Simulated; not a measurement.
# C4H4Be: results and run times by method

C4H4Be (SMILES [BeH][C]#CC=C) has 9 atoms, and is taken here as neutral and with spin multiplicity 1. A run at the CCSD(T)/def2-SVP level (85 basis functions) needed 7.8 s, on 1 thread of an Arm Neoverse V1.

Neighbour distances: C–C 1.23 to 1.42 Å, Be–C 1.63 Å, C–H 1.09 to 1.10 Å, Be–H 1.33 Å. Single points, computed with an electronic-structure code. Each run used 1 thread of an Arm Neoverse V1.

| Method | Basis | Energy (hartree) | Correlation energy (hartree) | HOMO–LUMO gap (eV) | Dipole (D) | Wall time | Notes |
| --- | --- | --- | --- | --- | --- | --- | --- |
| PBE0 | def2-TZVPD (206 functions) | −169.32470 | – | 5.48 | 1.82 | 9.3 s | also forces |
| MP2 | def2-TZVPP (199 functions) | −169.11068 | −0.68630 | – | – | 5.7 s | 4 frozen orbitals |
| CCSD(T) | def2-SVP (85 functions) | −168.83756 | −0.60156 | – | – | 7.8 s | 4 frozen orbitals |

No ratio to PBE0/def2-TZVPD is drawn for MP2/def2-TZVPP or CCSD(T)/def2-SVP, since the runs differ in settings.

Another geometry was used too. Neighbour distances: C–C 1.22 to 1.41 Å, Be–C 1.66 Å, C–H 1.08 Å, Be–H 1.28 Å. Single point, run with an electronic-structure code. Settings: def2-SVP (85 functions); no search from other starts. r²SCAN-D4 took 2.1 s on 1 thread of an Arm Neoverse V1. Result: energy −169.25058 hartree.

The CCSD(T)/def2-SVP run was launched with `dft run input.yaml --threads 1 --pin off --max-ram 2610MiB --events-out events.jsonl --progress --plain --runs-dir runs`.

Each time is the wall time of a single run on a host shared with other jobs, which makes it rough. The times of the program are those of a development build of December 2026. Unless noted, its times include a search for a lower state from other starts. Results belong to these settings; their convergence is not shown here.
